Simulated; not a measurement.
What HF and r²SCAN cost for C2H4FIn

C2H4FIn has 8 atoms, and is taken here as neutral and with spin multiplicity 1. A run at the r²SCAN-D4/def2-SVP level (88 basis functions) needed 2.8 s, on 1 thread of an Arm Neoverse V1. Every run below took under ten seconds.

Neighbour distances: In–F 2.05 Å, C–C 1.32 Å, C–H 1.08 Å. No bond of normal length joins C2H4 and InF, which come within 2.81 Å. Single points, computed with an electronic-structure code. Hardware for each run: 1 thread of an Arm Neoverse V1.

Method     Basis                    Energy (hartree)  Wall time  Notes
r²SCAN-D4  def2-SVP (88 functions)  −368.45192        2.8 s      no search from other starts; core potential
HF         STO-3G (46 functions)    −5857.94436       0.62 s

No ratio is drawn from the two times, since the runs differ in settings.

The r²SCAN-D4/def2-SVP run was launched with:
    dft run input.yaml --threads 1 --pin off --max-ram 2610MiB --events-out events.jsonl --progress --plain --runs-dir runs

Times are wall-clock times, each measured once on a host shared with other jobs, which makes it rough. The program was a development build of December 2026, and later builds may differ in speed. Unless noted, its times include a search for a lower state from other starts. The results hold for the settings shown, and need not be converged.
